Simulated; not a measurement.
# Timings for B2H4O5: PBE, CCSD(T) and more

B2H4O5 has 11 atoms, and is taken here as neutral and with spin multiplicity 1. A run at the CCSD(T)/def2-SVP level (118 basis functions) took 17 s, on 4 threads of an Arm Neoverse V2, building on an earlier run.

Neighbour distances: O–O 1.49 to 1.51 Å, B–O 1.35 to 1.67 Å, O–H 0.98 to 1.00 Å, B–H 1.21 Å. Single points, computed with an electronic-structure code. Settings: no search from other starts; started from an earlier run. Each run used 4 threads of an Arm Neoverse V2.

| Method | Basis | Energy (hartree) | Correlation energy (hartree) | HOMO–LUMO gap (eV) | Dipole (D) | Wall time | Notes |
| --- | --- | --- | --- | --- | --- | --- | --- |
| PBE-D4 | def2-TZVP (241 functions) | −427.93384 | – | 4.09 | 0.84 | 2.8 s | also forces |
| r²SCAN-D4 | def2-TZVP (241 functions) | −428.17680 | – | 4.83 | – | 4.8 s |  |
| B3LYP-D4 | def2-TZVP (241 functions) | −428.40544 | – | 6.79 | – | 3.5 s |  |
| PBE0-D4 | def2-TZVP (241 functions) | −427.91745 | – | 7.46 | – | 3.5 s |  |
| r²SCAN0-D4 | def2-TZVP (241 functions) | −428.09999 | – | 7.96 | – | 5.5 s |  |
| CCSD(T) | def2-SVP (118 functions) | −426.79848 | −1.18185 | – | – | 17 s | 7 frozen orbitals |

No ratio to PBE-D4/def2-TZVP is drawn for the higher levels, since the runs differ in settings.

The CCSD(T)/def2-SVP run was launched with `dft run in.yaml --threads 4 --pin off --events-out ev --progress --plain --max-ram 4787MiB`.

Times are wall-clock times, each measured once on a host shared with other jobs, which makes it rough. The times of the program are those of a development build of December 2026. The results hold for the settings shown, and need not be converged.
